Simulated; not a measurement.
# The cost of calculations on GeSi6

GeSi6 has 7 atoms, and is taken here with a charge of −1 and with spin multiplicity 2. A run at the RPA@PBE/def2-TZVPD level (312 basis functions) finished in 22 s, on 4 threads of an Intel Xeon Platinum 8175M (Skylake), building on an earlier run. Every run below took under a minute.

Neighbour distances: Ge–Si 2.53 to 2.84 Å, Si–Si 2.37 to 2.74 Å. Single points, run with an electronic-structure code. Settings: unrestricted; no search from other starts. Each one ran with 4 threads of an Intel Xeon Platinum 8175M (Skylake).

| Method | Basis | Energy (hartree) | Correlation energy (hartree) | Wall time | Notes |
| --- | --- | --- | --- | --- | --- |
| PBE-D4 | def2-TZVPD (312 functions) | −3812.93770 | – | 19 s | started from an earlier run; also forces |
| B97M-V | def2-TZVPD (312 functions) | −3813.25631 | – | 46 s | started from an earlier run |
| r²SCAN-D4 | def2-TZVPD (312 functions) | −3813.91799 | – | 45 s | started from an earlier run |
| HF | STO-3G (72 functions) | −3765.01128 | – | 2.2 s |  |
| PBE0-D4 | def2-TZVPD (312 functions) | −3813.11504 | – | 35 s | started from an earlier run |
| MP2 | def2-TZVPD (312 functions) | −3809.90161 | −0.96905 | 44 s | 39 frozen orbitals; started from an earlier run |
| RPA@PBE | def2-TZVPD (312 functions) | −3810.34749 | −1.51478 | 22 s | 39 frozen orbitals; started from an earlier run |

No ratio to PBE-D4/def2-TZVPD is drawn for the higher levels, since the runs differ in settings. The highest filled level lies above zero in at least one run, where the extra charge is then held only by the finite basis. ⟨S²⟩ of the unrestricted determinant reaches 1.06, against 0.75 for a pure spin state.

The RPA@PBE/def2-TZVPD run was launched with `dft run in.yaml --threads 4 --pin off --events-out ev --progress --plain --max-ram 4787MiB`.

Times are wall-clock times, each measured once on a shared host, where other jobs can slow it. The times of the program are those of a development build of December 2026. Results belong to these settings; their convergence is not shown here.
